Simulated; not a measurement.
# How long does r²SCAN take for LuTe?

The system is a crystal of composition LuTe. A run at the r²SCAN level (4 atoms, 10×10×6 k mesh) needed 28 s, on 2 threads of an Arm Neoverse V2.

Cell: 4 atoms, space group P6_3/mmc, edges of 4.050, 4.050 and 7.885 Å, angles of 90°, 90° and 120°, 28.00 Å³ per atom. Single points with forces, stress and populations, run with an electronic-structure code. Settings: a 10×10×6 k mesh; no spin polarisation. Each one ran with 2 threads of an Arm Neoverse V2.
- LDA (plane waves to 420 eV with PAW): 10 s; no gap, pressure −5.1 GPa
- PBEsol (plane waves to 420 eV with PAW): 11 s; no gap, pressure −3.1 GPa
- r²SCAN (plane waves to 500 eV with PAW; also fields on a grid): 28 s; no gap, pressure −0.7 GPa

No ratio to LDA is drawn for r²SCAN, since the runs differ in settings.

The r²SCAN run was launched with `dft run input.yaml --threads 2 --pin off --max-ram 2662MiB --backend cpu --events-out ev --progress --plain --runs-dir out`.

Each time is the wall time of a single run on a shared host, where other jobs can slow it. The program was a development build of December 2026, and later builds may differ in speed. The results hold for the settings shown, and need not be converged.
